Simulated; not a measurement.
GeSbH2OF at 2 levels of theory: results, times and hardware

GeSbH2OF has 6 atoms, and is taken here as neutral and with spin multiplicity 1. A run at the r²SCAN-D4/def2-SVP level (96 basis functions) took 3.0 s, on 1 thread of an Intel Xeon Platinum 8259CL (Cascade Lake). Every run below took under ten seconds.

Neighbour distances include: Ge–Sb 2.70 Å, Sb–F 2.43 Å, Sb–O 1.94 Å, Ge–F 2.03 Å. Single points, run with an electronic-structure code. Hardware for each run: 1 thread of an Intel Xeon Platinum 8259CL (Cascade Lake).

Method     Basis                    Energy (hartree)  HOMO–LUMO gap (eV)  Wall time  Notes
r²SCAN-D4  def2-SVP (96 functions)  −2493.13441       1.61                3.0 s      no search from other starts; core potential
HF         STO-3G (57 functions)    −8476.06280       –                   1.5 s

No cost ratio is given, since the runs differ in settings.

The r²SCAN-D4/def2-SVP run was launched with:
    dft run input.yaml --threads 1 --pin off --max-ram 2610MiB --events-out events.jsonl --progress --plain --runs-dir runs

Times are wall-clock times, each measured once on a shared host, where other jobs can slow it. The times of the program are those of a development build of December 2026. Unless noted, its times include a search for a lower state from other starts. The results hold for the settings shown, and need not be converged.
